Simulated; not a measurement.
# How long does CCSD(T) take for C4H4Cl3F?

C4H4Cl3F (SMILES C=CC(F)(Cl)C(Cl)Cl) has 12 atoms, and is taken here as neutral and with spin multiplicity 1. A run at the CCSD(T)/def2-SVP level (144 basis functions) needed 31 s, on 4 threads of an Arm Neoverse V2.

Neighbour distances: C–Cl 1.78 to 1.83 Å, C–F 1.37 Å, C–C 1.34 to 1.55 Å, C–H 1.10 to 1.11 Å. Single points, computed with an electronic-structure code. Hardware for each run: 4 threads of an Arm Neoverse V2.
- MP2 (def2-TZVPP, 337 functions; 20 frozen orbitals): 12 s; energy −1633.30385 hartree, correlation energy −1.47310 hartree
- CCSD(T) (def2-SVP, 144 functions; 20 frozen orbitals): 31 s; energy −1632.29035 hartree, correlation energy −1.23176 hartree

No cost ratio is given, since the runs differ in settings.

Another geometry was used too. Neighbour distances: C–Cl 1.77 to 1.81 Å, C–F 1.36 Å, C–C 1.32 to 1.53 Å, C–H 1.08 to 1.09 Å. Single point, run with an electronic-structure code. Settings: def2-SVP (144 functions); no search from other starts. r²SCAN-D4 took 2.2 s on 4 threads of an Arm Neoverse V2. Result: energy −1634.39862 hartree.

The CCSD(T)/def2-SVP run was launched with `dft run input.yaml --threads 4 --pin off --max-ram 7830MiB --events-out events.jsonl --progress --plain --runs-dir runs`.

Each time is the wall time of a single run on a host shared with other jobs, which makes it rough. The times of the program are those of a development build of December 2026. Unless noted, its times include a search for a lower state from other starts. The results hold for the settings shown, and need not be converged.
